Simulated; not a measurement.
# BeHg3Te4: results and run times by method

The system is a crystal of composition BeHg3Te4. A run at the HSE06 level (8 atoms, 4×4×4 k mesh) needed 2.0 min, on one NVIDIA H100 GPU and 2 threads of an AMD EPYC 7R13 (Zen 3).

Cell: 8 atoms, space group I-42m, edges of 7.732 Å, angles of 131.6°, 131.6° and 70.9°, 31.66 Å³ per atom. Single points with forces, stress and bands on a path, computed with an electronic-structure code. Settings: no spin polarisation.

| Method | Basis | k mesh | Gap (eV) | Pressure (GPa) | Largest force (eV/Å) | Wall time | Hardware |
| --- | --- | --- | --- | --- | --- | --- | --- |
| PBE | PAW, 420 eV | 6×6×6 | 0.07 | 1.2 | 0.137 | 44 s | 2 threads, AMD EPYC 7R13 (Zen 3) |
| r²SCAN | PAW, 500 eV | 6×6×6 | 0.40 | 0.0 | 0.000 | 39 s | 2 threads, AMD EPYC 7R13 (Zen 3) |
| HSE06 | PAW, 420 eV | 4×4×4 | 0.79 | −0.3 | 0.009 | 2.0 min | 1 × NVIDIA H100 + 2 threads, AMD EPYC 7R13 (Zen 3) |

No ratio to PBE is drawn for r²SCAN or HSE06, since the runs differ in hardware or settings.

Starting cell: 8 atoms, space group I-42m, edges of 7.805 Å, angles of 131.6°, 131.6° and 70.8°, 32.53 Å³ per atom. Relaxation of cell and atoms, run with an electronic-structure code. Settings: plane waves to 500 eV with PAW; a 6×6×6 k mesh; no spin polarisation. r²SCAN took 2.5 min on 2 threads of an AMD EPYC 7R13 (Zen 3). Result: relaxed volume 31.66 Å³/atom, gap 0.40 eV.

The r²SCAN (relaxation) run was launched with `dft run input.yaml --threads 2 --pin off --max-ram 20275MiB --backend cpu --events-out ev --progress --plain --runs-dir out`.

Times are wall-clock times, each measured once on a shared host, where other jobs can slow it. Other jobs may have used the GPU too. The times of the program are those of a development build of December 2026. Gaps are read on the k mesh, which can miss the band edges. Results belong to these settings; their convergence is not shown here.
